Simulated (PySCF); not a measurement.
The cost of calculations on CH4ClIOSi

CH4ClIOSi (SMILES CO[SiH](Cl)I) has 9 atoms, and is taken here as neutral and with spin multiplicity 1. A run at the B2PLYP/def2-TZVP level (210 basis functions) finished in 13 min in PySCF, on 1 thread of an Intel Xeon at 2.5 GHz (Skylake/Cascade Lake).

Neighbour distances include: Si–I 2.41 Å, Si–Cl 2.05 Å, Si–O 1.62 Å, C–O 1.42 Å. Single points, run with PySCF 2.14.0. Settings: core potential. Each run used 1 thread of an Intel Xeon at 2.5 GHz (Skylake/Cascade Lake).

Method  Basis                      Energy (hartree)  HOMO–LUMO gap (eV)  Dipole (D)  Wall time  Notes
BLYP    def2-TZVP (210 functions)  −1163.23648       5.22                1.90        15 min     also forces
HF      def2-SVP (110 functions)   −1159.94478       13.62               2.53        48 s       also forces
PBE0    def2-SVP (110 functions)   −1162.53591       7.45                2.19        2.5 min    also forces
B2PLYP  def2-TZVP (210 functions)  −1162.83220       –                   –           13 min     16 frozen orbitals

No ratio to BLYP/def2-TZVP is drawn for PBE0/def2-SVP or B2PLYP/def2-TZVP, since the runs differ in settings. A busy host probably lengthened the run of PBE0/def2-SVP.

The B2PLYP/def2-TZVP run was launched with:
    OMP_NUM_THREADS=1 python job.py

Times are wall-clock times, each measured once on a shared host, where other jobs can slow it. Results belong to these settings; their convergence is not shown here.
